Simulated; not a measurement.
# WH5SF3 at 2 levels of theory: results, times and hardware

WH5SF3 has 10 atoms, and is taken here as neutral and with spin multiplicity 1. A geometry optimisation at the PBE0-D4/def2-SVP level (117 basis functions) took 49 s, on 2 threads of an AMD EPYC 7R43 (Zen 3). Every run below took under a minute.

Neighbour distances at the start include: W–S 2.40 Å, W–F 1.81 to 1.92 Å, W–H 1.67 to 1.69 Å, S–H 1.36 Å. No bond of normal length joins WH4SF2 and HF, which come within 2.60 Å. Geometry optimisation, computed with an electronic-structure code. Settings: def2-SVP (117 functions); core potential. PBE0-D4 took 49 s on 2 threads of an AMD EPYC 7R43 (Zen 3). Result: energy −767.09027 hartree, dipole 0.91 D.

Neighbour distances at the start include: W–S 2.44 Å, W–F 1.84 to 1.85 Å, W–H 1.68 to 1.74 Å, S–H 1.36 Å. No bond of normal length joins WH4SF2 and HF, which come within 2.39 Å. Geometry optimisation, computed with an electronic-structure code. Settings: def2-SVP (117 functions); core potential. PBE took 46 s on 4 threads of an Arm Neoverse V2. Result: energy −767.14261 hartree, dipole 3.12 D.

The PBE0-D4 run was launched with `dft run input.yaml --threads 2 --pin off --max-ram 3072MiB --backend cpu --events-out ev --progress --plain --runs-dir out`.

Each time is the wall time of a single run on a shared host, where other jobs can slow it. The times of the program are those of a development build of December 2026. Unless noted, its times include a search for a lower state from other starts. Results belong to these settings; their convergence is not shown here.
